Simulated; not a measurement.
# What PBE and HSE06 cost for NiTe2

The system is a crystal of composition NiTe2. A run at the HSE06 level (3 atoms, 6×6×6 k mesh) took 5.3 min, on 2 threads of an Intel Xeon at 2.5 GHz (Skylake/Cascade Lake). Every run below took under ten minutes.

Cell: 3 atoms, space group R3m, edges of 6.363 Å, angles of 34°, 23.88 Å³ per atom. Single points with forces and stress, computed with an electronic-structure code. Settings: no spin polarisation.
- PBE (plane waves to 420 eV with PAW; 6×6×6 mesh): 3.3 s on 4 threads of an Arm Neoverse N1; no gap, pressure 2.4 GPa, largest force 0.445 eV/Å
- r²SCAN (plane waves to 500 eV with PAW; 8×8×8 mesh; also bands on a path and fields on a grid): 34 s on 2 threads of an Intel Xeon at 2.5 GHz (Skylake/Cascade Lake); no gap, pressure 1.2 GPa, largest force 0.031 eV/Å
- HSE06 (plane waves to 420 eV with PAW; 6×6×6 mesh): 5.3 min on 2 threads of an Intel Xeon at 2.5 GHz (Skylake/Cascade Lake); no gap, pressure 0.1 GPa, largest force 0.446 eV/Å

No ratio to PBE is drawn for r²SCAN or HSE06, since the runs differ in hardware or settings.

Starting cell: 3 atoms, space group R3m, edges of 6.255 Å, angles of 34.1°, 22.81 Å³ per atom. Relaxation of cell and atoms, computed with an electronic-structure code. Settings: plane waves to 500 eV with PAW; an 8×8×8 k mesh; no spin polarisation. r²SCAN+rVV10 took 4.3 min on 2 threads of an Intel Xeon at 2.5 GHz (Skylake/Cascade Lake). Result: relaxed volume 23.88 Å³/atom, no gap.

The HSE06 run was launched with `dft run input.yaml --threads 2 --pin off --max-ram 2211MiB --backend cpu --events-out ev --progress --plain --runs-dir out`.

Each time is the wall time of a single run on a shared host, where other jobs can slow it. The program was a development build of December 2026, and later builds may differ in speed. Results belong to these settings; their convergence is not shown here.
